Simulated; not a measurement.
# Timings for CBOP: r²SCAN, CCSD(T) and more

CBOP (SMILES O=BC#P) has 4 atoms, and is taken here as neutral and with spin multiplicity 1. A run at the CCSD(T)/def2-TZVPP level (135 basis functions) finished in 15 s, on 1 thread of an Intel Xeon at 2.5 GHz (Skylake/Cascade Lake). Every run below took under a minute.

Neighbour distances: C–P 1.55 Å, B–O 1.21 Å, B–C 1.49 Å. Single points, run with an electronic-structure code. Hardware for each run: 1 thread of an Intel Xeon at 2.5 GHz (Skylake/Cascade Lake).
- PBE0 (def2-TZVPD, 157 functions; also forces): 7.5 s; energy −479.30595 hartree, HOMO–LUMO gap 5.96 eV, dipole 3.96 D
- CCSD(T) (def2-TZVPP, 135 functions; 8 frozen orbitals): 15 s; energy −478.87030 hartree, correlation energy −0.64734 hartree

No ratio is drawn from the two times, since the runs differ in settings.

Another geometry was used too. Neighbour distances: C–P 1.56 Å, B–O 1.19 Å, B–C 1.48 Å. Single point, run with an electronic-structure code. Settings: def2-SVP (60 functions); no search from other starts. r²SCAN-D4 took 1.9 s on 1 thread of an Intel Xeon at 2.5 GHz (Skylake/Cascade Lake). Result: energy −479.22529 hartree.

The CCSD(T)/def2-TZVPP run was launched with `dft run input.yaml --threads 1 --pin off --max-ram 2610MiB --events-out events.jsonl --progress --plain --runs-dir runs`.

Times are wall-clock times, each measured once on a shared host, where other jobs can slow it. The times of the program are those of a development build of December 2026. Unless noted, its times include a search for a lower state from other starts. Results belong to these settings; their convergence is not shown here.
